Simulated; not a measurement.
# The cost of calculations on C7H14

C7H14 (SMILES C=CCCC(C)C) has 21 atoms, and is taken here as neutral and with spin multiplicity 3, which need not be its ground state. A run at the PBE-QIDH/6-31G* level (126 basis functions) needed 6.5 s, on 2 threads of an AMD EPYC 7R13 (Zen 3). Every run below took under a minute.

Neighbour distances: C–C 1.33 to 1.54 Å, C–H 1.08 to 1.10 Å. Single point with forces, run with an electronic-structure code. Settings: def2-TZVP (301 functions); unrestricted. B3LYP-D4 took 14 s on 4 threads of an Intel Xeon at 2.7 GHz. Result: energy −275.13091 hartree, dipole 0.32 D.

Another geometry was used too. Neighbour distances: C–C 1.34 to 1.53 Å, C–H 1.00 to 1.14 Å. The geometry need not be a minimum. Single point, computed with an electronic-structure code. Settings: 6-31G* (126 functions); unrestricted. PBE-QIDH (7 frozen orbitals) took 6.5 s on 2 threads of an AMD EPYC 7R13 (Zen 3). Result: energy −274.49536 hartree.

The PBE-QIDH/6-31G* run was launched with `dft run in.yaml --threads 2 --pin off --events-out ev --progress --plain --max-ram 32768MiB --backend cpu`.

Each time is the wall time of a single run on a host shared with other jobs, which makes it rough. The program was a development build of December 2026, and later builds may differ in speed. Unless noted, its times include a search for a lower state from other starts. The results hold for the settings shown, and need not be converged.
